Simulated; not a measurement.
# The cost of calculations on In3As

The system is a crystal of composition In3As. A relaxation of cell and atoms at the r²SCAN level (8 atoms, 6×6×6 k mesh) took 2.3 min, on 1 thread of an Arm Neoverse V2.

Starting cell: 8 atoms, space group Pm-3n, edges of 5.923 Å, angles of 90°, 25.98 Å³ per atom. Relaxations of cell and atoms, run with an electronic-structure code. Settings: a 6×6×6 k mesh; no spin polarisation.

| Method | Basis | Relaxed volume (Å³/atom) | Gap (eV) | Wall time | Hardware |
| --- | --- | --- | --- | --- | --- |
| PBE | PAW, 420 eV | 26.35 | none | 35 s | 1 thread, Intel Xeon 6975P-C (Granite Rapids) |
| r²SCAN | PAW, 500 eV | 25.51 | none | 2.3 min | 1 thread, Arm Neoverse V2 |

No ratio is drawn from the two times, since the runs differ in hardware and settings.

The r²SCAN run was launched with `dft run input.yaml --threads 1 --pin off --max-ram 3072MiB --backend cpu --events-out ev --progress --plain --runs-dir out`.

Each time is the wall time of a single run on a host shared with other jobs, which makes it rough. The times of the program are those of a development build of December 2026. Results belong to these settings; their convergence is not shown here.
